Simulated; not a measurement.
# What HF and r²SCAN cost for SiNH3OCl

SiNH3OCl (SMILES NO[SiH+]Cl) has 7 atoms, and is taken here with a charge of +1 and with spin multiplicity 1. A run at the r²SCAN-D4/def2-SVP level (79 basis functions) took 3.6 s, on 1 thread of an Intel Xeon at 2.5 GHz (Skylake/Cascade Lake).

Neighbour distances include: Si–Cl 1.92 Å, Si–O 1.58 Å, N–O 1.43 Å, Si–H 1.44 Å. Single points, computed with an electronic-structure code. Each run used 1 thread of an Intel Xeon at 2.5 GHz (Skylake/Cascade Lake).

| Method | Basis | Energy (hartree) | HOMO–LUMO gap (eV) | Wall time | Notes |
| --- | --- | --- | --- | --- | --- |
| r²SCAN-D4 | def2-SVP (79 functions) | −880.70571 | 2.72 | 3.6 s | no search from other starts |
| HF | STO-3G (31 functions) | −869.28309 | – | 0.48 s |  |

No ratio is drawn from the two times, since the runs differ in settings.

The r²SCAN-D4/def2-SVP run was launched with `dft run input.yaml --threads 1 --pin off --max-ram 2610MiB --events-out events.jsonl --progress --plain --runs-dir runs`.

Times are wall-clock times, each measured once on a host shared with other jobs, which makes it rough. The program was a development build of December 2026, and later builds may differ in speed. Unless noted, its times include a search for a lower state from other starts. The results hold for the settings shown, and need not be converged.
